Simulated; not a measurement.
# Ru2Al2: results and run times by method

Ru2Al2 has 4 atoms, and is taken here as neutral and with spin multiplicity 1. A run at the CCSD(T)/def2-TZVPP level (196 basis functions) finished in 2.4 min, on 4 threads of an Arm Neoverse V1, building on an earlier run. Every run below took under five minutes.

Neighbour distances: Ru–Al 2.31 Å, Al–Al 2.47 Å. Single points, computed with an electronic-structure code. Settings: no search from other starts; core potential; started from an earlier run. Hardware for each run: 4 threads of an Arm Neoverse V1.
- PBE-D4 (def2-TZVP, 154 functions; also forces): 2.0 s; energy −674.44027 hartree, HOMO–LUMO gap 0.25 eV
- r²SCAN-D4 (def2-TZVP, 154 functions): 4.5 s; energy −674.63594 hartree, HOMO–LUMO gap 0.29 eV
- PBE0-D4 (def2-TZVP, 154 functions): 12 s; energy −674.32832 hartree, HOMO–LUMO gap 1.44 eV
- ωB97M-V (def2-TZVP, 154 functions): 42 s; energy −674.34394 hartree, HOMO–LUMO gap 5.46 eV
- ωB97X-V (def2-TZVP, 154 functions): 35 s; energy −674.35544 hartree, HOMO–LUMO gap 5.46 eV
- CCSD(T) (def2-TZVPP, 196 functions; 10 frozen orbitals): 2.4 min; energy −673.30915 hartree, correlation energy −1.41216 hartree

No ratio to PBE-D4/def2-TZVP is drawn for the higher levels, since the runs differ in settings. The T1 diagnostic reaches 0.065, so coupled cluster is less dependable here than usual.

The CCSD(T)/def2-TZVPP run was launched with `dft run in.yaml --threads 4 --pin off --events-out ev --progress --plain --max-ram 3916MiB`.

Times are wall-clock times, each measured once on a shared host, where other jobs can slow it. The program was a development build of December 2026, and later builds may differ in speed. The results hold for the settings shown, and need not be converged.
